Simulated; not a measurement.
# RuC128: results and run times by method

The system is a supercell of composition RuC128. A run at the HSE06 level (129 atoms, 1×1×1 shifted k mesh) finished in 38 s, on one NVIDIA H100 GPU and 4 threads of an AMD EPYC 7R13 (Zen 3), building on an earlier run. Every run below took under a minute.

Cell: 129 atoms, edges of 10.102 Å, angles of 60°, 5.65 Å³ per atom. Single points with forces, run with an electronic-structure code. Settings: no spin polarisation. Each one ran with one NVIDIA H100 GPU and 4 threads of an AMD EPYC 7R13 (Zen 3).

| Method | Basis | k mesh | Gap (eV) | Largest force (eV/Å) | Wall time | Notes |
| --- | --- | --- | --- | --- | --- | --- |
| PBE | PAW (an earlier set), 420 eV | 2×2×2 shifted | 0.41 | 0.325 | 10 s | started from an earlier run; also populations and analysis of states |
| r²SCAN | PAW (an earlier set), 500 eV | 2×2×2 shifted | 0.51 | 0.491 | 6.2 s |  |
| HSE06 | PAW (an earlier set), 420 eV | 1×1×1 shifted | 1.43 | 0.528 | 38 s | started from an earlier run; also populations and analysis of states |

No ratio to PBE is drawn for r²SCAN or HSE06, since the runs differ in settings.

Each time is the wall time of a single run on a shared host, where other jobs can slow it. Other jobs may have used the GPU too. The times of the program are those of a development build of December 2026. Gaps lie between the cell's highest filled and lowest empty level on the k mesh. The 1×1×1 mesh is coarse, and a denser one would cost more. The results hold for the settings shown, and need not be converged.
